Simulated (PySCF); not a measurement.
What PBE and TPSSh cost for C2H6ErN

C2H6ErN has 10 atoms, and is taken here as neutral and with spin multiplicity 1. A run at the TPSSh level (105 basis functions) finished in 8.6 s in PySCF, on 2 threads of an Arm Neoverse V1, building on an earlier run. Every run below took under ten seconds.

Neighbour distances include: Er–N 2.47 Å, C–N 1.16 Å, C–C 1.44 Å, Er–H 2.01 Å. Single points with forces, run with PySCF 2.14.0. Settings: Er lcecp-1-SVP with ECP57, H def2-SVP, N def2-SVP, C def2-SVP (105 functions); density fitting; 11 f electrons in the core, outside the multiplicity; started from an earlier run. Each run used 2 threads of an Arm Neoverse V1.

Method  Energy (hartree)  HOMO–LUMO gap (eV)  Dipole (D)  Wall time
PBE     −172.47616        2.08                10.83       5.8 s
M06-L   −172.64494        2.68                10.98       9.1 s
HF      −171.35362        11.01               11.55       2.2 s
TPSSh   −172.66704        3.31                11.00       8.6 s

No ratio to PBE is drawn for M06-L or TPSSh, because of a start from an earlier run.

The TPSSh run was launched with:
    OMP_NUM_THREADS=2 python run.py

Times are wall-clock times, each measured once on a shared host, where other jobs can slow it. The results hold for the settings shown, and need not be converged.
